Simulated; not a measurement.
# GaH5SO3 at 2 levels of theory: results, times and hardware

GaH5SO3 (SMILES [OH][Ga-]([OH])([OH])[SH2+]) has 10 atoms, and is taken here as neutral and with spin multiplicity 3, which need not be its ground state. A run at the PBE0/def2-SVPD level (174 basis functions) needed 45 s, on 2 threads of an Intel Xeon 6975P-C (Granite Rapids). Every run below took under a minute.

Neighbour distances: Ga–S 2.62 Å, Ga–O 1.79 to 1.81 Å, S–H 1.35 to 1.36 Å, O–H 0.96 Å. Single point, computed with an electronic-structure code. Settings: def2-SVPD (174 functions); unrestricted. PBE0 took 45 s on 2 threads of an Intel Xeon 6975P-C (Granite Rapids). Result: energy −2550.44775 hartree.

Another geometry was used too. Neighbour distances: Ga–S 2.57 Å, Ga–O 1.75 to 1.77 Å, S–H 1.33 Å, O–H 0.95 Å. Single point, run with an electronic-structure code. Settings: def2-SVP (117 functions); unrestricted; no search from other starts. r²SCAN-D4 took 5.4 s on 2 threads of an Intel Xeon 6975P-C (Granite Rapids). Result: energy −2550.89551 hartree.

The PBE0/def2-SVPD run was launched with `dft run input.yaml --threads 2 --pin off --max-ram 5220MiB --events-out events.jsonl --progress --plain --runs-dir runs`.

Each time is the wall time of a single run on a host shared with other jobs, which makes it rough. The times of the program are those of a development build of December 2026. Unless noted, its times include a search for a lower state from other starts. The results hold for the settings shown, and need not be converged.
